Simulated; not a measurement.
How long does MP2 take for BHOCl?

BHOCl has 4 atoms, and is taken here as neutral and with spin multiplicity 2. A run at the MP2/def2-TZVPP level (118 basis functions) finished in 3.3 s, on 1 thread of an Arm Neoverse V2. Every run below took under a minute.

Neighbour distances: B–Cl 1.77 Å, B–O 1.30 Å, B–H 1.22 Å. Single points, computed with an electronic-structure code. Settings: def2-TZVPP (118 functions); unrestricted. Each run used 1 thread of an Arm Neoverse V2.

Method   Energy (hartree)  Correlation energy (hartree)  Wall time  Notes
PBE      −560.63461        –                             3.9 s
r²SCAN   −560.85998        –                             6.3 s
HF       −559.72471        –                             4.2 s
B3LYP    −560.96228        –                             3.9 s
PBE0-D4  −560.67478        –                             3.6 s
ωB97M-V  −560.88396        –                             15 s
MP2      −560.19495        −0.47023                      3.3 s      7 frozen orbitals

No ratio to PBE is drawn for the higher levels, because of searches for a lower state.

The MP2 run was launched with:
    dft run run.yaml --threads 1 --pin off --max-ram 3480MiB --events-out events.jsonl --progress --plain --runs-dir runs

Times are wall-clock times, each measured once on a host shared with other jobs, which makes it rough. The times of the program are those of a development build of December 2026. Unless noted, its times include a search for a lower state from other starts. Results belong to these settings; their convergence is not shown here.
